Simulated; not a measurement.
# C5H7PS: results and run times by method

C5H7PS (SMILES Cc1cpc(C)s1) has 14 atoms, and is taken here as neutral and with spin multiplicity 3, which need not be its ground state. A run at the PBE0/def2-SVPD level (207 basis functions) finished in 9.6 s, on 4 threads of an Arm Neoverse V1.

Neighbour distances: C–S 1.73 to 1.74 Å, C–P 1.72 to 1.78 Å, C–C 1.37 to 1.50 Å, C–H 1.09 to 1.10 Å. Single point, computed with an electronic-structure code. Settings: def2-SVPD (207 functions); unrestricted. PBE0 took 9.6 s on 4 threads of an Arm Neoverse V1. Result: energy −933.32582 hartree.

Another geometry was used too. Neighbour distances: C–S 1.73 Å, C–P 1.71 to 1.77 Å, C–C 1.35 to 1.49 Å, C–H 1.08 to 1.09 Å. Single point, computed with an electronic-structure code. Settings: def2-SVP (141 functions); unrestricted; no search from other starts. r²SCAN-D4 took 4.5 s on 4 threads of an Arm Neoverse V1. Result: energy −933.64210 hartree.

The PBE0/def2-SVPD run was launched with `dft run input.yaml --threads 4 --pin off --max-ram 7830MiB --events-out events.jsonl --progress --plain --runs-dir runs`.

Each time is the wall time of a single run on a shared host, where other jobs can slow it. The program was a development build of December 2026, and later builds may differ in speed. Unless noted, its times include a search for a lower state from other starts. The results hold for the settings shown, and need not be converged.
